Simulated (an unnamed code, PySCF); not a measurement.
The cost of calculations on C4H6GeO

C4H6GeO (SMILES C=C1C=C1[O][GeH3]) has 12 atoms, and is taken here as neutral and with spin multiplicity 1.

Neighbour distances include: Ge–O 1.83 Å, C–O 1.31 Å, C–C 1.33 to 1.45 Å, Ge–H 1.53 Å. NMR calculations, run with PySCF 2.14.0 (with in-house routines). Settings: pcSseg-1 (156 functions); density fitting. Each one ran with 1 thread of an Arm Neoverse V1.

Method  Mean C shielding (ppm)  Mean H shielding (ppm)  HOMO–LUMO gap (eV)  Wall time
LDA     66.9                    25.71                   3.09                19 s
PBE     71.1                    26.28                   3.19                22 s
B3LYP   69.0                    26.57                   4.68                14 s
B97-2   76.1                    26.55                   4.88                14 s
PBE0    74.2                    26.39                   5.12                14 s

With matching settings and hardware, PBE0 took about 0.65 times as long as PBE. A ratio under one can come from fewer iterations or a quieter host.

Neighbour distances include: Ge–O 1.83 Å, C–O 1.31 Å, C–C 1.33 to 1.45 Å, Ge–H 1.53 Å. Single points, computed with the unnamed code. Each run used 4 threads of an Arm Neoverse V1.

Method   Basis                       Energy (hartree)  Correlation energy (hartree)  Notes
MP2      def2-TZVPP (287 functions)  −2306.28398       −1.11194                      14 frozen orbitals
CCSD(T)  def2-SVP (132 functions)    −2305.64159       −0.99939                      14 frozen orbitals

Another geometry was used too. Neighbour distances include: Ge–O 1.79 Å, C–O 1.32 Å, C–C 1.31 to 1.46 Å, Ge–H 1.49 to 1.50 Å. Single point, computed with the unnamed code. Settings: def2-SVP (132 functions); no search from other starts. r²SCAN-D4 result: energy −2307.57525 hartree.

The CCSD(T)/def2-SVP run was launched with:
    dft run input.yaml --threads 4 --pin off --max-ram 7830MiB --events-out events.jsonl --progress --plain --runs-dir runs

Times are wall-clock times, each measured once on a host shared with other jobs, which makes it rough. The results hold for the settings shown, and need not be converged.
